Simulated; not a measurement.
# The cost of calculations on Zn7O6

Zn7O6 has 13 atoms, and is taken here as neutral and with spin multiplicity 1. A run at the PBE0-D4/def2-SVP level (301 basis functions) finished in 27 s, on 4 threads of an Arm Neoverse V1, building on an earlier run. Every run below took under a minute.

Neighbour distances: Zn–Zn 2.68 to 3.00 Å, Zn–O 1.78 to 2.09 Å. Single points, computed with an electronic-structure code. Settings: def2-SVP (301 functions); no search from other starts; started from an earlier run. Each run used 4 threads of an Arm Neoverse V1.

| Method | Energy (hartree) | HOMO–LUMO gap (eV) | Dipole (D) | Wall time | Notes |
| --- | --- | --- | --- | --- | --- |
| PBE-D4 | −12902.82751 | 1.81 | 1.03 | 12 s | also forces |
| r²SCAN-D4 | −12904.88185 | 2.04 | – | 24 s |  |
| PBE0-D4 | −12902.96222 | 3.14 | – | 27 s |  |

No ratio to PBE-D4 is drawn for r²SCAN-D4 or PBE0-D4, since the runs differ in settings.

The PBE0-D4 run was launched with `dft run in.yaml --threads 4 --pin off --events-out ev --progress --plain --max-ram 6963MiB`.

Times are wall-clock times, each measured once on a host shared with other jobs, which makes it rough. The program was a development build of December 2026, and later builds may differ in speed. The results hold for the settings shown, and need not be converged.
